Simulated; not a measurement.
# Timings for KLaSiS4: PBE and r²SCAN

The system is a crystal of composition KLaSiS4. A run at the r²SCAN level (14 atoms, 5×4×4 k mesh) needed 4.4 min, on 1 thread of an Arm Neoverse N1.

Cell: 14 atoms, space group P2_1/m, edges of 6.644, 6.643 and 8.852 Å, angles of 90°, 106.7° and 90°, 26.72 Å³ per atom. Single points with forces, stress, populations and field gradients, run with an electronic-structure code. Settings: a 5×4×4 k mesh; no spin polarisation. Hardware for each run: 1 thread of an Arm Neoverse N1.
- PBE (plane waves to 420 eV with PAW; also fields on a grid): 2.3 min; gap 2.70 eV, pressure 0.1 GPa, largest force 0.040 eV/Å
- r²SCAN (plane waves to 500 eV with PAW): 4.4 min; gap 3.09 eV, pressure −0.8 GPa, largest force 0.197 eV/Å

No cost ratio is given, since the runs differ in settings.

The r²SCAN run was launched with `dft run input.yaml --threads 1 --pin off --max-ram 2560MiB --backend cpu --events-out ev --progress --plain --runs-dir out`.

Times are wall-clock times, each measured once on a shared host, where other jobs can slow it. The times of the program are those of a development build of December 2026. Gaps are read on the k mesh, which can miss the band edges. Results belong to these settings; their convergence is not shown here.
